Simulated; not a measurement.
# What HF and r²SCAN cost for AlB2NH3

AlB2NH3 (SMILES B[N][B][AlH]) has 7 atoms, and is taken here as neutral and with spin multiplicity 2. A run at the r²SCAN-D4/def2-SVP level (75 basis functions) finished in 6.3 s, on 1 thread of an Arm Neoverse V1. Every run below took under ten seconds.

Neighbour distances: Al–B 2.02 Å, B–N 1.28 to 1.38 Å, Al–H 1.64 Å, B–H 1.18 Å. Single points, run with an electronic-structure code. Settings: unrestricted. Hardware for each run: 1 thread of an Arm Neoverse V1.

| Method | Basis | Energy (hartree) | Wall time | Notes |
| --- | --- | --- | --- | --- |
| r²SCAN-D4 | def2-SVP (75 functions) | −348.35987 | 6.3 s | no search from other starts |
| HF | STO-3G (27 functions) | −343.14810 | 0.26 s |  |

No ratio is drawn from the two times, since the runs differ in settings. ⟨S²⟩ of the unrestricted determinant reaches 0.98, against 0.75 for a pure spin state.

The r²SCAN-D4/def2-SVP run was launched with `dft run input.yaml --threads 1 --pin off --max-ram 2610MiB --events-out events.jsonl --progress --plain --runs-dir runs`.

Each time is the wall time of a single run on a shared host, where other jobs can slow it. The program was a development build of December 2026, and later builds may differ in speed. Unless noted, its times include a search for a lower state from other starts. The results hold for the settings shown, and need not be converged.
